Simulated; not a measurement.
# How long does CCSD(T) take for BSiH4OF?

BSiH4OF (SMILES B[SiH](O)F) has 8 atoms, and is taken here as neutral and with spin multiplicity 1. A run at the CCSD(T)/def2-TZVPP level (191 basis functions) finished in 68 s, on 2 threads of an Arm Neoverse V1. Every run below took under five minutes.

Neighbour distances include: Si–F 1.61 Å, Si–O 1.64 Å, B–Si 2.02 Å, Si–H 1.48 Å. Single points, computed with an electronic-structure code. Hardware for each run: 2 threads of an Arm Neoverse V1.

| Method | Basis | Energy (hartree) | Correlation energy (hartree) | HOMO–LUMO gap (eV) | Dipole (D) | Wall time | Notes |
| --- | --- | --- | --- | --- | --- | --- | --- |
| LDA | def2-TZVPP (191 functions) | −489.33239 | – | 2.95 | – | 1.4 s |  |
| revPBE-D4 | def2-TZVPP (191 functions) | −491.86414 | – | 3.26 | – | 2.2 s |  |
| B97M-V | def2-TZVPP (191 functions) | −491.86147 | – | 3.76 | – | 11 s |  |
| r²SCAN-D4 | def2-TZVPP (191 functions) | −491.86162 | – | 3.82 | 1.81 | 5.5 s | also forces |
| CAM-B3LYP-D4 | def2-TZVPP (191 functions) | −491.93546 | – | 8.09 | – | 3.3 s |  |
| HSE06-D4 | def2-TZVPP (191 functions) | −491.63282 | – | 4.75 | – | 3.3 s |  |
| PBE0-D4 | def2-TZVPP (191 functions) | −491.64926 | – | 5.54 | – | 3.0 s |  |
| PBE-QIDH | def2-TZVPP (191 functions) | −491.53921 | – | – | – | 5.5 s | 8 frozen orbitals |
| MP2 | def2-QZVPP (361 functions) | −491.22056 | −0.76658 | – | – | 17 s | 8 frozen orbitals |
| RPA@PBE | def2-TZVPP (191 functions) | −491.53487 | −1.15149 | – | – | 4.7 s | 8 frozen orbitals |
| CCSD(T) | def2-TZVPP (191 functions) | −491.19424 | −0.75953 | – | – | 68 s | 8 frozen orbitals |

On like hardware and at like settings, PBE-QIDH/def2-TZVPP took about 4.1 times as long as LDA/def2-TZVPP, RPA@PBE/def2-TZVPP about 3.5 times and CCSD(T)/def2-TZVPP about 50 times. No ratio to LDA/def2-TZVPP is drawn for r²SCAN-D4/def2-TZVPP or MP2/def2-QZVPP, since the runs differ in settings.

The CCSD(T)/def2-TZVPP run was launched with `dft run in.yaml --threads 2 --pin off --events-out ev --progress --plain --max-ram 4352MiB`.

Each time is the wall time of a single run on a shared host, where other jobs can slow it. The times of the program are those of a development build of December 2026. Unless noted, its times include a search for a lower state from other starts. Results belong to these settings; their convergence is not shown here.
